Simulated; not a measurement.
# How long does CCSD(T) take for C3H7AlSn?

C3H7AlSn has 12 atoms, and is taken here as neutral and with spin multiplicity 1. A run at the CCSD(T)/def2-TZVPP level (283 basis functions) finished in 5.5 min, on 4 threads of an Arm Neoverse V2. Every run below took under ten minutes.

Neighbour distances include: Sn–C 2.10 Å, Al–C 2.06 to 2.21 Å, C–C 1.26 to 1.37 Å, Sn–H 1.70 Å. Single points, run with an electronic-structure code. Settings: core potential. Each run used 4 threads of an Arm Neoverse V2.

| Method | Basis | Energy (hartree) | Correlation energy (hartree) | HOMO–LUMO gap (eV) | Dipole (D) | Wall time | Notes |
| --- | --- | --- | --- | --- | --- | --- | --- |
| PBE-D4 | def2-TZVPP (283 functions) | −574.92320 | – | 4.57 | 1.79 | 3.1 s | also forces |
| r²SCAN-D4 | def2-TZVPP (283 functions) | −575.20649 | – | 4.95 | 1.87 | 6.5 s | also forces |
| B3LYP-D4 | def2-TZVPP (283 functions) | −575.34194 | – | 5.99 | 1.83 | 6.5 s | also forces |
| PBE0-D4 | def2-TZVPP (283 functions) | −574.97085 | – | 6.43 | – | 4.0 s |  |
| ωB97X-V | def2-TZVPP (283 functions) | −575.12838 | – | 10.59 | – | 11 s |  |
| B2PLYP | def2-TZVPP (283 functions) | −574.78320 | – | – | – | 7.5 s | 12 frozen orbitals |
| MP2 | def2-QZVPP (533 functions) | −574.06791 | −1.14391 | – | – | 29 s | 12 frozen orbitals |
| CCSD(T) | def2-TZVPP (283 functions) | −573.88132 | −0.97147 | – | – | 5.5 min | 12 frozen orbitals |

At the same numerical settings on the same kind of machine, r²SCAN-D4/def2-TZVPP took about 2.1 times as long as PBE-D4/def2-TZVPP, and B3LYP-D4/def2-TZVPP about 2.1 times. No ratio to PBE-D4/def2-TZVPP is drawn for the other higher levels, since the runs differ in settings.

The CCSD(T)/def2-TZVPP run was launched with `dft run in.yaml --threads 4 --pin off --events-out ev --progress --plain --max-ram 10444MiB`.

Each time is the wall time of a single run on a shared host, where other jobs can slow it. The times of the program are those of a development build of December 2026. Unless noted, its times include a search for a lower state from other starts. Results belong to these settings; their convergence is not shown here.
